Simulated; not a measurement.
# Timings for C6H16OSi: PBE, RPA@PBE and more

C6H16OSi has 24 atoms, and is taken here as neutral and with spin multiplicity 1. A run at the RPA@PBE/def2-TZVP level (350 basis functions) finished in 15 s, on 4 threads of an Intel Xeon Platinum 8259CL (Cascade Lake), building on an earlier run. Every run below took under a minute.

Neighbour distances include: Si–O 1.67 Å, Si–C 1.87 to 1.88 Å, C–O 1.42 Å, C–C 1.52 to 1.53 Å. Single points, computed with an electronic-structure code. Settings: no search from other starts. Each run used 4 threads of an Intel Xeon Platinum 8259CL (Cascade Lake).

| Method | Basis | Energy (hartree) | Correlation energy (hartree) | HOMO–LUMO gap (eV) | Dipole (D) | Wall time | Notes |
| --- | --- | --- | --- | --- | --- | --- | --- |
| PBE-D4 | def2-TZVP (350 functions) | −602.62631 | – | 6.33 | 0.52 | 7.0 s | started from an earlier run; also forces |
| r²SCAN-D4 | def2-TZVP (350 functions) | −602.97966 | – | 7.23 | – | 8.5 s | started from an earlier run |
| HF | STO-3G (60 functions) | −593.27937 | – | 20.44 | – | 0.50 s |  |
| PBE0-D4 | def2-TZVP (350 functions) | −602.70351 | – | 8.58 | – | 11 s | started from an earlier run |
| ωB97M-V | def2-TZVP (350 functions) | −602.99825 | – | 12.29 | – | 21 s | started from an earlier run |
| ωB97X-V | def2-TZVP (350 functions) | −603.05776 | – | 12.80 | – | 20 s | started from an earlier run |
| MP2 | def2-TZVP (350 functions) | −601.90073 | −1.38154 | – | – | 12 s | 12 frozen orbitals; started from an earlier run |
| RPA@PBE | def2-TZVP (350 functions) | −602.74512 | −2.31128 | – | – | 15 s | 12 frozen orbitals; started from an earlier run |

No ratio to PBE-D4/def2-TZVP is drawn for the higher levels, since the runs differ in settings.

The RPA@PBE/def2-TZVP run was launched with `dft run in.yaml --threads 4 --pin off --events-out ev --progress --plain --max-ram 4787MiB`.

Each time is the wall time of a single run on a shared host, where other jobs can slow it. The program was a development build of December 2026, and later builds may differ in speed. The results hold for the settings shown, and need not be converged.
